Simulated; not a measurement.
# The cost of calculations on Al48SiO71

The system is a supercell of composition Al48SiO71 with a charge of −2 per cell. A run at the HSE06 level (120 atoms, 1×1×1 shifted k mesh) took 22 s, on one NVIDIA GB200 GPU and 8 threads of an Arm Neoverse V2. Every run below took under a minute.

Cell: 120 atoms, edges of 9.548, 9.548 and 13.014 Å, angles of 90°, 90° and 120°, 8.56 Å³ per atom. Single point with forces, populations and analysis of states, computed with an electronic-structure code. Settings: plane waves to 420 eV with PAW; a 1×1×1 shifted k mesh; no spin polarisation; symmetry off. HSE06 took 22 s on one NVIDIA GB200 GPU and 8 threads of an Arm Neoverse V2. Result: gap 3.82 eV, largest force 0.154 eV/Å.

Starting cell: 120 atoms, edges of 9.548, 9.548 and 13.014 Å, angles of 90°, 90° and 120°, 8.56 Å³ per atom. Its atoms' positions may differ from those above. Relaxation of the atoms, run with an electronic-structure code. Further output: populations. Settings: plane waves to 420 eV with PAW; a 1×1×1 shifted k mesh; no spin polarisation; symmetry off. PBEsol took 8.4 s on one NVIDIA GB200 GPU and 8 threads of an Arm Neoverse V2. Result: gap 2.58 eV.

The HSE06 run was launched with `dft run in.yaml --threads 8 --pin off --max-ram 118750MiB --runs-dir r --events-out ev --progress --plain --backend cuda --devices 0, --max-vram 170GiB`.

Times are wall-clock times, each measured once on a host shared with other jobs, which makes it rough. Other jobs may have used the GPU too. The times of the program are those of a development build of December 2026. Gaps lie between the cell's highest filled and lowest empty level on the k mesh. The 1×1×1 mesh is coarse, and a denser one would cost more. The results hold for the settings shown, and need not be converged.
